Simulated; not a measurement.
# Timings for Ga4AsN3: PBE, HSE06 and more

The system is a crystal of composition Ga4AsN3. A run at the HSE06 level (8 atoms, 6×6×6 k mesh) took 8.6 min, on 4 threads of an Arm Neoverse V1. Every run below took under ten minutes.

Cell: 8 atoms, space group R3m, edges of 11.509 Å, angles of 16.7°, 13.78 Å³ per atom. Single points with forces, stress and bands on a path, computed with an electronic-structure code. Settings: no spin polarisation. Hardware for each run: 4 threads of an Arm Neoverse V1.
- PBE (plane waves to 420 eV with PAW; 8×8×8 mesh): 15 s; no gap, pressure 4.8 GPa, largest force 0.300 eV/Å
- r²SCAN (plane waves to 500 eV with PAW; 8×8×8 mesh): 34 s; no gap, pressure 0.0 GPa, largest force 0.004 eV/Å
- HSE06 (plane waves to 420 eV with PAW; 6×6×6 mesh): 8.6 min; no gap, pressure 0.1 GPa, largest force 0.357 eV/Å

No ratio to PBE is drawn for r²SCAN or HSE06, since the runs differ in settings.

Starting cell: 8 atoms, space group R3m, edges of 11.662 Å, angles of 16.7°, 14.29 Å³ per atom. Relaxation of cell and atoms, computed with an electronic-structure code. Further output: fields on a grid. Settings: plane waves to 500 eV with PAW; an 8×8×8 k mesh; no spin polarisation. r²SCAN took 2.1 min on 4 threads of an Arm Neoverse V1. Result: relaxed volume 13.78 Å³/atom, no gap.

The HSE06 run was launched with `dft run input.yaml --threads 4 --pin off --max-ram 6451MiB --backend cpu --events-out ev --progress --plain --runs-dir out`.

Each time is the wall time of a single run on a shared host, where other jobs can slow it. The program was a development build of December 2026, and later builds may differ in speed. Results belong to these settings; their convergence is not shown here.
